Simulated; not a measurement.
# How long does PBE0 take for B6?

B6 has 6 atoms, and is taken here with a charge of −1 and with spin multiplicity 2. A run at the PBE0-D4/def2-TZVPD level (222 basis functions) took 10 s, on 4 threads of an Arm Neoverse V1, building on an earlier run. Every run below took under a minute.

Neighbour distances: B–B 1.55 to 1.93 Å. Single points, run with an electronic-structure code. Settings: def2-TZVPD (222 functions); unrestricted; no search from other starts; started from an earlier run. Each one ran with 4 threads of an Arm Neoverse V1.
- PBE-D4: 12 s; energy −148.70755 hartree
- r²SCAN-D4: 8.5 s; energy −148.84127 hartree
- PBE0-D4: 10 s; energy −148.72085 hartree

No ratio to PBE-D4 is drawn for r²SCAN-D4 or PBE0-D4, because of a start from an earlier run. ⟨S²⟩ of the unrestricted determinant reaches 1.45, against 0.75 for a pure spin state.

The PBE0-D4 run was launched with `dft run in.yaml --threads 4 --pin off --events-out ev --progress --plain --max-ram 3916MiB`.

Each time is the wall time of a single run on a host shared with other jobs, which makes it rough. The times of the program are those of a development build of December 2026. The results hold for the settings shown, and need not be converged.
